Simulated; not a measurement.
C4H2BrClO at 3 levels of theory: results, times and hardware

C4H2BrClO (SMILES Clc1ccc(Br)o1) has 9 atoms, and is taken here as neutral and with spin multiplicity 1. A run at the CCSD(T)/def2-SVP level (130 basis functions) finished in 94 s, on 2 threads of an AMD EPYC (Zen 3). Every run below took under five minutes.

Neighbour distances include: C–Br 1.86 Å, C–Cl 1.71 Å, C–O 1.36 Å, C–C 1.37 to 1.44 Å. Single points, computed with an electronic-structure code. Hardware for each run: 2 threads of an AMD EPYC (Zen 3).

Method   Basis                       Energy (hartree)  Correlation energy (hartree)  Wall time  Notes
MP2      def2-TZVPP (273 functions)  −3260.78432       −1.32219                      42 s       19 frozen orbitals
CCSD(T)  def2-SVP (130 functions)    −3259.85568       −1.13080                      94 s       19 frozen orbitals

No cost ratio is given, since the runs differ in settings.

Another geometry was used too. Neighbour distances include: C–Br 1.86 Å, C–Cl 1.70 Å, C–O 1.35 Å, C–C 1.36 to 1.42 Å. Single point, run with an electronic-structure code. Settings: def2-SVP (130 functions); no search from other starts. r²SCAN-D4 took 6.3 s on 2 threads of an AMD EPYC (Zen 3). Result: energy −3262.38639 hartree, HOMO–LUMO gap 4.67 eV.

The CCSD(T)/def2-SVP run was launched with:
    dft run input.yaml --threads 2 --pin off --max-ram 5220MiB --events-out events.jsonl --progress --plain --runs-dir runs

Times are wall-clock times, each measured once on a host shared with other jobs, which makes it rough. The times of the program are those of a development build of December 2026. Unless noted, its times include a search for a lower state from other starts. Results belong to these settings; their convergence is not shown here.
